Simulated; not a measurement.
How long does CCSD(T) take for CH3FO2Si?

CH3FO2Si (SMILES F[SiH3].O=C=O) has 8 atoms, and is taken here as neutral and with spin multiplicity 1. A run at the CCSD(T)/def2-TZVPPD level (256 basis functions) needed 44 s, on 4 threads of an AMD EPYC 9R45 (Zen 5). Every run below took under a minute.

Neighbour distances: Si–F 1.61 Å, C–O 1.16 Å, Si–H 1.48 Å. No bond of normal length joins CO2 and SiH3F, which come within 2.93 Å. Single points, run with an electronic-structure code. Each one ran with 4 threads of an AMD EPYC 9R45 (Zen 5).

Method     Basis                        Energy (hartree)  Correlation energy (hartree)  HOMO–LUMO gap (eV)  Wall time  Notes
PBE-D4     def2-TZVPPD (256 functions)  −579.47249        –                             –                   0.75 s
revPBE-D4  def2-TZVPPD (256 functions)  −579.78065        –                             –                   0.75 s
B97M-V     def2-TZVPPD (256 functions)  −579.76233        –                             –                   2.1 s
r²SCAN-D4  def2-TZVPPD (256 functions)  −579.75668        –                             –                   1.2 s
HF         STO-3G (32 functions)        −570.45124        –                             –                   0.10 s
B3LYP-D4   def2-TZVPPD (256 functions)  −579.95013        –                             –                   1.0 s
HSE06-D4   def2-TZVPPD (256 functions)  −579.47295        –                             –                   1.1 s
PBE0-D4    def2-TZVPPD (256 functions)  −579.49245        –                             9.32                1.0 s
B2PLYP     def2-TZVPPD (256 functions)  −579.62513        –                             –                   2.0 s      9 frozen orbitals
MP2        def2-QZVPPD (436 functions)  −579.03619        −1.06342                      –                   5.5 s      9 frozen orbitals
CCSD(T)    def2-TZVPPD (256 functions)  −578.99098        −1.03977                      –                   44 s       9 frozen orbitals

At the same numerical settings on the same kind of machine, PBE0-D4/def2-TZVPPD took about 0.48 times as long as B97M-V/def2-TZVPPD, B2PLYP/def2-TZVPPD about as long and CCSD(T)/def2-TZVPPD about 21 times. A ratio under one can come from fewer iterations or a quieter host. No ratio to B97M-V/def2-TZVPPD is drawn for MP2/def2-QZVPPD, since the runs differ in settings.

The CCSD(T)/def2-TZVPPD run was launched with:
    dft run in.yaml --threads 4 --pin off --events-out ev --progress --plain --max-ram 9574MiB

Each time is the wall time of a single run on a shared host, where other jobs can slow it. The program was a development build of December 2026, and later builds may differ in speed. Unless noted, its times include a search for a lower state from other starts. The results hold for the settings shown, and need not be converged.
